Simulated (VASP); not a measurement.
MoTe2: results and run times by method

The system is a crystal of composition MoTe2. A relaxation of cell and atoms at the r²SCAN level (6 atoms, 4×4×4 k mesh) took 12 min in VASP, with 1 MPI rank on an AMD EPYC (Zen 5).

Starting cell: 6 atoms, space group Fd-3m, edges of 6.121 Å, angles of 60°, 27.02 Å³ per atom. Relaxations of cell and atoms, computed with VASP 6.6.1. Settings: plane waves to 600 eV with PAW (Mo_sv, Te); a 4×4×4 k mesh; no spin polarisation.

Method  Relaxed volume (Å³/atom)  Gap (eV)  Wall time  Hardware
PBE     24.77                     none      7.5 min    1 MPI rank, Intel Xeon Platinum 8259CL (Cascade Lake)
r²SCAN  24.58                     none      12 min     1 MPI rank, AMD EPYC (Zen 5)

No cost ratio is given, since the runs differ in hardware and settings. The cell relaxes to 24.58 Å³ per atom with r²SCAN, against 24.77 with PBE. The time of r²SCAN includes a first step with PBE, which took 42 s.

Each step of the r²SCAN run was launched with:
    mpirun -np 1 vasp_std > vasp.out

Times are wall-clock times, each measured once on a host shared with other jobs, which makes it rough. The results hold for the settings shown, and need not be converged.
